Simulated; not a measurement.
# How long does r²SCAN take for C2H6CaSn?

C2H6CaSn has 10 atoms, and is taken here as neutral and with spin multiplicity 1. A run at the r²SCAN-D4/def2-SVP level (108 basis functions) took 2.9 s, on 2 threads of an Arm Neoverse V1. Every run below took under ten seconds.

Neighbour distances include: Ca–Sn 3.01 Å, Sn–C 2.30 Å, Ca–C 2.55 to 2.72 Å, C–C 1.33 Å. Single points, computed with an electronic-structure code. Each run used 2 threads of an Arm Neoverse V1.

| Method | Basis | Energy (hartree) | Wall time | Notes |
| --- | --- | --- | --- | --- |
| r²SCAN-D4 | def2-SVP (108 functions) | −971.46289 | 2.9 s | no search from other starts; core potential |
| HF | STO-3G (56 functions) | −6711.37213 | 0.54 s |  |

No cost ratio is given, since the runs differ in settings.

The r²SCAN-D4/def2-SVP run was launched with `dft run input.yaml --threads 2 --pin off --max-ram 4350MiB --events-out events.jsonl --progress --plain --runs-dir runs`.

Times are wall-clock times, each measured once on a host shared with other jobs, which makes it rough. The times of the program are those of a development build of December 2026. Unless noted, its times include a search for a lower state from other starts. The results hold for the settings shown, and need not be converged.
